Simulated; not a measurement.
# C3H7LiSn at 2 levels of theory: results, times and hardware

C3H7LiSn has 12 atoms, and is taken here as neutral and with spin multiplicity 1. A run at the r²SCAN-D4/def2-SVP level (112 basis functions) needed 2.8 s, on 2 threads of an Arm Neoverse V1. Every run below took under ten seconds.

Neighbour distances include: Sn–C 2.23 Å, Li–Sn 3.03 Å, C–C 1.33 to 1.50 Å, Li–C 2.09 to 2.44 Å. Single points, computed with an electronic-structure code. Hardware for each run: 2 threads of an Arm Neoverse V1.
- r²SCAN-D4 (def2-SVP, 112 functions; no search from other starts; core potential): 2.8 s; energy −340.14416 hartree
- HF (STO-3G, 54 functions): 0.52 s; energy −6086.82193 hartree

No cost ratio is given, since the runs differ in settings.

The r²SCAN-D4/def2-SVP run was launched with `dft run input.yaml --threads 2 --pin off --max-ram 4350MiB --events-out events.jsonl --progress --plain --runs-dir runs`.

Each time is the wall time of a single run on a shared host, where other jobs can slow it. The program was a development build of December 2026, and later builds may differ in speed. Unless noted, its times include a search for a lower state from other starts. The results hold for the settings shown, and need not be converged.
